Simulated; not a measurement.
CH5FOSiTe at 11 levels of theory: results, times and hardware

CH5FOSiTe (SMILES OC[Te][SiH2]F) has 10 atoms, and is taken here as neutral and with spin multiplicity 1. A run at the CCSD(T)/def2-TZVPP level (255 basis functions) finished in 5.0 min, on 4 threads of an Arm Neoverse V2. Every run below took under ten minutes.

Neighbour distances include: Si–Te 2.46 Å, C–Te 2.20 Å, Si–F 1.60 Å, C–O 1.38 Å. Single points, run with an electronic-structure code. Settings: core potential. Each one ran with 4 threads of an Arm Neoverse V2.

Method     Basis                       Energy (hartree)  Correlation energy (hartree)  HOMO–LUMO gap (eV)  Dipole (D)  Wall time  Notes
LDA        def2-TZVPP (255 functions)  −770.76916        –                             3.89                –           1.1 s
revPBE-D4  def2-TZVPP (255 functions)  −773.80624        –                             3.93                –           1.9 s
B97M-V     def2-TZVPP (255 functions)  −773.72386        –                             4.28                –           10 s
r²SCAN-D4  def2-TZVPP (255 functions)  −773.85028        –                             4.32                1.34        4.7 s      also forces
HSE06-D4   def2-TZVPP (255 functions)  −773.52436        –                             4.97                –           3.2 s
PBE0-D4    def2-TZVPP (255 functions)  −773.54271        –                             5.74                –           3.0 s
ωB97X-V    def2-TZVPP (255 functions)  −773.73649        –                             9.91                –           8.0 s
PBE-QIDH   def2-TZVPP (255 functions)  −773.26096        –                             –                   –           6.5 s      12 frozen orbitals
MP2        def2-QZVPP (473 functions)  −772.68653        −1.47927                      –                   –           20 s       12 frozen orbitals
RPA@PBE    def2-TZVPP (255 functions)  −772.96588        −1.84925                      –                   –           6.5 s      12 frozen orbitals
CCSD(T)    def2-TZVPP (255 functions)  −772.48080        −1.29504                      –                   –           5.0 min    12 frozen orbitals

With matching settings and hardware, PBE-QIDH/def2-TZVPP took about 5.7 times as long as LDA/def2-TZVPP, RPA@PBE/def2-TZVPP about 5.7 times and CCSD(T)/def2-TZVPP about 260 times. No ratio to LDA/def2-TZVPP is drawn for r²SCAN-D4/def2-TZVPP or MP2/def2-QZVPP, since the runs differ in settings.

The CCSD(T)/def2-TZVPP run was launched with:
    dft run in.yaml --threads 4 --pin off --events-out ev --progress --plain --max-ram 10444MiB

Each time is the wall time of a single run on a host shared with other jobs, which makes it rough. The program was a development build of December 2026, and later builds may differ in speed. Unless noted, its times include a search for a lower state from other starts. Results belong to these settings; their convergence is not shown here.
